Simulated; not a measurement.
# The cost of calculations on La35O53F

The system is a supercell of composition La35O53F with a charge of −2 per cell. A run at the HSE06 level (89 atoms, 1×1×1 k mesh) needed 9.0 min, on 8 threads of an Intel Xeon Platinum 8259CL (Cascade Lake), building on an earlier run. Every run below took under ten minutes.

Cell: 89 atoms, edges of 11.822, 11.822 and 12.376 Å, angles of 90°, 90° and 120°, 16.83 Å³ per atom. Single points with forces, run with an electronic-structure code. Settings: a 1×1×1 k mesh; no spin polarisation. Hardware for each run: 8 threads of an Intel Xeon Platinum 8259CL (Cascade Lake).

| Method | Basis | Gap (eV) | Largest force (eV/Å) | Wall time | Notes |
| --- | --- | --- | --- | --- | --- |
| PBE | PAW (an earlier set), 420 eV | 3.76 | 0.017 | 12 s | started from an earlier run |
| r²SCAN | PAW (an earlier set), 500 eV | 4.13 | 0.076 | 48 s |  |
| HSE06 | PAW (an earlier set), 420 eV | 5.20 | 0.182 | 9.0 min | started from an earlier run; also populations and analysis of states |

No ratio to PBE is drawn for r²SCAN or HSE06, since the runs differ in settings. From PBE to HSE06 the gap goes from 3.76 to 5.20 eV.

The HSE06 run was launched with `dft run input.yaml --threads 8 --pin off --max-ram 19783MiB --backend cpu --events-out ev --progress --plain --runs-dir out`.

Each time is the wall time of a single run on a host shared with other jobs, which makes it rough. The times of the program are those of a development build of December 2026. Gaps lie between the cell's highest filled and lowest empty level on the k mesh. Results belong to these settings; their convergence is not shown here.
